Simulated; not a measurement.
# C4H11ClSi: results and run times by method

C4H11ClSi (SMILES CCC[SiH](C)Cl) has 17 atoms, and is taken here as neutral and with spin multiplicity 1. A run at the CCSD(T)/def2-SVP level (147 basis functions) took 47 s, on 2 threads of an Arm Neoverse V2.

Neighbour distances include: Si–Cl 2.10 Å, Si–C 1.88 to 1.89 Å, C–C 1.53 to 1.54 Å, Si–H 1.49 Å. Single points, computed with an electronic-structure code. Each one ran with 2 threads of an Arm Neoverse V2.
- MP2 (def2-TZVPP, 362 functions; 14 frozen orbitals): 17 s; energy −907.49302 hartree, correlation energy −1.02105 hartree
- CCSD(T) (def2-SVP, 147 functions; 14 frozen orbitals): 47 s; energy −906.95589 hartree, correlation energy −0.91775 hartree

No ratio is drawn from the two times, since the runs differ in settings.

Another geometry was used too. Neighbour distances include: Si–Cl 2.03 Å, Si–C 1.90 Å, C–C 1.52 to 1.53 Å, Si–H 1.47 Å. Single point, computed with an electronic-structure code. Settings: def2-SVP (147 functions); no search from other starts. r²SCAN-D4 took 3.6 s on 2 threads of an Arm Neoverse V2. Result: energy −908.30455 hartree.

The CCSD(T)/def2-SVP run was launched with `dft run input.yaml --threads 2 --pin off --max-ram 4350MiB --events-out events.jsonl --progress --plain --runs-dir runs`.

Each time is the wall time of a single run on a shared host, where other jobs can slow it. The times of the program are those of a development build of December 2026. Unless noted, its times include a search for a lower state from other starts. Results belong to these settings; their convergence is not shown here.
